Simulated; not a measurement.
# BAsNH5O at 3 levels of theory: results, times and hardware

BAsNH5O has 9 atoms, and is taken here with a charge of +1 and with spin multiplicity 2. A run at the B3LYP5/def2-TZVPP level (211 basis functions) finished in 6.5 s, on 4 threads of an Arm Neoverse V2.

Neighbour distances include: As–O 2.08 Å, As–N 1.78 Å, B–As 2.05 Å, B–O 1.53 Å. Single points with forces, run with an electronic-structure code. Hardware for each run: 4 threads of an Arm Neoverse V2.
- B3LYP5 (def2-TZVPP, 211 functions; restricted open-shell; density fitting): 6.5 s; energy −2393.29773 hartree
- revPBE0-D3(BJ)-ATM (def2-SVPD, 141 functions; restricted open-shell): 6.5 s; energy −2392.80292 hartree
- ωB97X (def2-mTZVP, 113 functions; unrestricted): 32 s; energy −2393.44022 hartree

No ratio to B3LYP5/def2-TZVPP is drawn for revPBE0-D3(BJ)-ATM/def2-SVPD or ωB97X/def2-mTZVP, since the runs differ in settings.

The B3LYP5/def2-TZVPP run was launched with `dft run in.yaml --threads 4 --pin off --events-out ev --progress --plain --max-ram 10444MiB`.

Each time is the wall time of a single run on a shared host, where other jobs can slow it. The program was a development build of December 2026, and later builds may differ in speed. Unless noted, its times include a search for a lower state from other starts. Results belong to these settings; their convergence is not shown here.
